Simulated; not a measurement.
How long does r²SCAN0 take for AlSi6N3H18?

AlSi6N3H18 (SMILES [SiH3][N]([SiH3])[Al]([N]([SiH3])[SiH3])[N]([SiH3])[SiH3]) has 28 atoms, and is taken here as neutral and with spin multiplicity 3, which need not be its ground state. A run at the r²SCAN0-D4/x2c-TZVPPall level (639 basis functions) needed 82 s, on one NVIDIA H100 GPU and 4 threads of an AMD EPYC 7R13 (Zen 3).

Neighbour distances: Si–N 1.73 to 1.74 Å, Al–N 1.78 to 1.79 Å, Si–H 1.49 Å. Single points, computed with an electronic-structure code. Settings: unrestricted.

Method      Basis                         Energy (hartree)  Dipole (D)  Wall time  Hardware                                            Notes
LDA         6-31G* (204 functions)        −2144.86809       –           32 s       4 threads, AMD EPYC 7R13 (Zen 3)
r²SCAN0-D4  x2c-TZVPPall (639 functions)  −2158.48641       2.20        82 s       1 × NVIDIA H100 + 4 threads, AMD EPYC 7R13 (Zen 3)  also forces

No cost ratio is given, since the runs differ in hardware and settings.

The r²SCAN0-D4/x2c-TZVPPall run was launched with:
    dft run in.yaml --threads 4 --pin off --events-out ev --progress --plain --max-ram 66560MiB --backend cuda --devices 0, --max-vram 37GiB

Times are wall-clock times, each measured once on a shared host, where other jobs can slow it. Other jobs may have used the GPU too. The program was a development build of December 2026, and later builds may differ in speed. Unless noted, its times include a search for a lower state from other starts. The results hold for the settings shown, and need not be converged.
